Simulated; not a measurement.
# Timings for CBFNa: PBE, CCSD(T) and more

CBFNa has 4 atoms, and is taken here as neutral and with spin multiplicity 2. A run at the CCSD(T)/def2-TZVPP level (125 basis functions) took 31 s, on 2 threads of an Arm Neoverse V1. Every run below took under five minutes.

Neighbour distances: Na–C 2.21 Å, B–F 1.30 Å, B–C 1.39 Å. Single points, computed with an electronic-structure code. Settings: def2-TZVPP (125 functions); unrestricted. Hardware for each run: 2 threads of an Arm Neoverse V1.
- PBE-D4: 28 s; energy −324.77666 hartree
- r²SCAN-D4: 78 s; energy −324.96624 hartree
- B3LYP-D4: 13 s; energy −325.09863 hartree
- PBE0-D4: 14 s; energy −324.79450 hartree
- ωB97M-V: 89 s; energy −325.01636 hartree
- CCSD(T) (4 frozen orbitals): 31 s; energy −324.51873 hartree, correlation energy −0.67389 hartree

No ratio to PBE-D4 is drawn for the higher levels, because of different settings or searches for a lower state.

The CCSD(T) run was launched with `dft run in.yaml --threads 2 --pin off --events-out ev --progress --plain --max-ram 4352MiB`.

Times are wall-clock times, each measured once on a shared host, where other jobs can slow it. The times of the program are those of a development build of December 2026. Unless noted, its times include a search for a lower state from other starts. Results belong to these settings; their convergence is not shown here.
